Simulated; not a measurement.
# The cost of calculations on NaSi2H5

NaSi2H5 has 8 atoms, and is taken here as neutral and with spin multiplicity 1. A run at the r²SCAN-D4/def2-SVP level (76 basis functions) took 2.8 s, on 1 thread of an Arm Neoverse V1. Every run below took under ten seconds.

Neighbour distances: Si–Si 2.20 Å, Si–H 1.45 to 1.50 Å, Na–H 1.56 Å. No bond of normal length joins NaH and Si2H4, which come within 2.94 Å. Single points, run with an electronic-structure code. Each run used 1 thread of an Arm Neoverse V1.
- r²SCAN-D4 (def2-SVP, 76 functions; no search from other starts): 2.8 s; energy −743.81360 hartree
- HF (STO-3G, 32 functions): 0.16 s; energy −733.72380 hartree

No ratio is drawn from the two times, since the runs differ in settings.

The r²SCAN-D4/def2-SVP run was launched with `dft run input.yaml --threads 1 --pin off --max-ram 2610MiB --events-out events.jsonl --progress --plain --runs-dir runs`.

Each time is the wall time of a single run on a host shared with other jobs, which makes it rough. The program was a development build of December 2026, and later builds may differ in speed. Unless noted, its times include a search for a lower state from other starts. The results hold for the settings shown, and need not be converged.
